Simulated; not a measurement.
# What PBE and CCSD(T) cost for SiN2H5SF

SiN2H5SF has 10 atoms, and is taken here as neutral and with spin multiplicity 1. A run at the CCSD(T)/def2-TZVPP level (247 basis functions) needed 2.5 min, on 4 threads of an Arm Neoverse V1.

Neighbour distances include: Si–S 2.13 Å, Si–F 1.60 Å, Si–N 1.69 to 1.70 Å, S–H 1.34 Å. The geometry need not be a minimum. Single points, computed with an electronic-structure code. Each run used 4 threads of an Arm Neoverse V1.

| Method | Basis | Energy (hartree) | Correlation energy (hartree) | HOMO–LUMO gap (eV) | Wall time | Notes |
| --- | --- | --- | --- | --- | --- | --- |
| BLYP-D4 | def2-TZVPP (247 functions) | −900.30709 | – | – | 2.0 s |  |
| PBE-D4 | def2-TZVPP (247 functions) | −899.79822 | – | – | 2.0 s |  |
| B97M-V | def2-TZVPP (247 functions) | −900.11497 | – | – | 8.5 s |  |
| r²SCAN-D4 | def2-TZVPP (247 functions) | −900.19374 | – | – | 4.4 s |  |
| HF | STO-3G (38 functions) | −887.28476 | – | – | 0.15 s |  |
| B3LYP-D4 | def2-TZVPP (247 functions) | −900.39713 | – | – | 2.7 s |  |
| PBE0-D4 | def2-TZVPP (247 functions) | −899.86722 | – | 7.79 | 3.1 s |  |
| ωB97M-V | def2-TZVPP (247 functions) | −900.23852 | – | – | 8.5 s |  |
| PBE-QIDH | def2-TZVPP (247 functions) | −899.66911 | – | – | 5.5 s | 13 frozen orbitals |
| MP2 | def2-QZVPP (461 functions) | −899.10711 | −1.05361 | – | 19 s | 13 frozen orbitals |
| RPA@PBE | def2-TZVPP (247 functions) | −899.50571 | −1.54404 | – | 4.9 s | 13 frozen orbitals |
| CCSD(T) | def2-TZVPP (247 functions) | −899.06768 | −1.04547 | – | 2.5 min | 13 frozen orbitals |

At the same numerical settings on the same kind of machine, PBE-QIDH/def2-TZVPP took about 2.7 times as long as PBE-D4/def2-TZVPP, RPA@PBE/def2-TZVPP about 2.4 times and CCSD(T)/def2-TZVPP about 72 times. No ratio to PBE-D4/def2-TZVPP is drawn for MP2/def2-QZVPP, since the runs differ in settings.

The CCSD(T)/def2-TZVPP run was launched with `dft run in.yaml --threads 4 --pin off --events-out ev --progress --plain --max-ram 9574MiB`.

Each time is the wall time of a single run on a host shared with other jobs, which makes it rough. The program was a development build of December 2026, and later builds may differ in speed. Unless noted, its times include a search for a lower state from other starts. The results hold for the settings shown, and need not be converged.
